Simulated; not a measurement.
How long does RPA@PBE take for KHO?

KHO (SMILES [OH][K]) has 3 atoms, and is taken here as neutral and with spin multiplicity 3, which need not be its ground state. A run at the RPA@PBE/def2-TZVP level (70 basis functions) took 27 s, on 1 thread of an Arm Neoverse V1.

Neighbour distances: K–O 2.21 Å, O–H 0.95 Å. Single points, run with an electronic-structure code. Settings: unrestricted. Each one ran with 1 thread of an Arm Neoverse V1.

Method   Basis                        Energy (hartree)  Correlation energy (hartree)  Wall time  Notes
MP2      def2-QZVPPD (169 functions)  −675.00453        −0.43033                      2.3 min    6 frozen orbitals
RPA@PBE  def2-TZVP (70 functions)     −675.13083        −0.58951                      27 s       6 frozen orbitals

No cost ratio is given, since the runs differ in settings.

The RPA@PBE/def2-TZVP run was launched with:
    dft run run.yaml --threads 1 --pin off --max-ram 3480MiB --events-out events.jsonl --progress --plain --runs-dir runs

Times are wall-clock times, each measured once on a shared host, where other jobs can slow it. The program was a development build of December 2026, and later builds may differ in speed. Unless noted, its times include a search for a lower state from other starts. Results belong to these settings; their convergence is not shown here.
